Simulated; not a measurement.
# The cost of calculations on C3H3F2N

C3H3F2N (SMILES C=NC(F)=CF) has 9 atoms, and is taken here as neutral and with spin multiplicity 1. A run at the CCSD(T)/def2-SVP level (99 basis functions) took 11 s, on 2 threads of an Intel Xeon.

Neighbour distances: C–F 1.32 to 1.34 Å, C–N 1.27 to 1.36 Å, C–C 1.34 Å, C–H 1.09 to 1.10 Å. Single points, computed with an electronic-structure code. Each one ran with 2 threads of an Intel Xeon.

| Method | Basis | Energy (hartree) | Correlation energy (hartree) | Wall time | Notes |
| --- | --- | --- | --- | --- | --- |
| MP2 | def2-TZVPP (228 functions) | −369.92109 | −1.15893 | 7.5 s | 6 frozen orbitals |
| CCSD(T) | def2-SVP (99 functions) | −369.29154 | −0.97467 | 11 s | 6 frozen orbitals |

No cost ratio is given, since the runs differ in settings.

Another geometry was used too. Neighbour distances: C–F 1.33 to 1.37 Å, C–N 1.26 to 1.35 Å, C–C 1.34 Å, C–H 1.08 to 1.09 Å. Single point, computed with an electronic-structure code. Settings: def2-SVP (99 functions); no search from other starts. r²SCAN-D4 took 1.3 s on 2 threads of an Intel Xeon. Result: energy −370.02996 hartree.

The CCSD(T)/def2-SVP run was launched with `dft run input.yaml --threads 2 --pin off --max-ram 4350MiB --events-out events.jsonl --progress --plain --runs-dir runs`.

Each time is the wall time of a single run on a shared host, where other jobs can slow it. The times of the program are those of a development build of December 2026. Unless noted, its times include a search for a lower state from other starts. The results hold for the settings shown, and need not be converged.
